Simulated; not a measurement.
# The cost of calculations on CH4GeN

CH4GeN has 7 atoms, and is taken here with a charge of +1 and with spin multiplicity 1. A run at the CCSD(T)/def2-TZVPP level (166 basis functions) took 44 s, on 2 threads of an Arm Neoverse V1.

Neighbour distances include: Ge–N 1.85 Å, Ge–C 2.29 Å, C–N 1.28 Å, Ge–H 1.51 Å. Single points, run with an electronic-structure code. Settings: def2-TZVPP (166 functions). Hardware for each run: 2 threads of an Arm Neoverse V1.

| Method | Energy (hartree) | Correlation energy (hartree) | HOMO–LUMO gap (eV) | Wall time | Notes |
| --- | --- | --- | --- | --- | --- |
| PBE-D4 | −2171.48279 | – | – | 1.9 s |  |
| r²SCAN-D4 | −2171.84525 | – | – | 4.2 s |  |
| B3LYP-D4 | −2171.96216 | – | – | 2.8 s |  |
| PBE0-D4 | −2171.53448 | – | 5.24 | 2.6 s |  |
| ωB97M-V | −2171.74780 | – | – | 8.5 s |  |
| CCSD(T) | −2170.31871 | −0.64776 | – | 44 s | 11 frozen orbitals |

On like hardware and at like settings, r²SCAN-D4 took about 2.2 times as long as PBE-D4, ωB97M-V about 4.5 times and CCSD(T) about 23 times.

The CCSD(T) run was launched with `dft run in.yaml --threads 2 --pin off --events-out ev --progress --plain --max-ram 4352MiB`.

Times are wall-clock times, each measured once on a host shared with other jobs, which makes it rough. The program was a development build of December 2026, and later builds may differ in speed. Unless noted, its times include a search for a lower state from other starts. The results hold for the settings shown, and need not be converged.
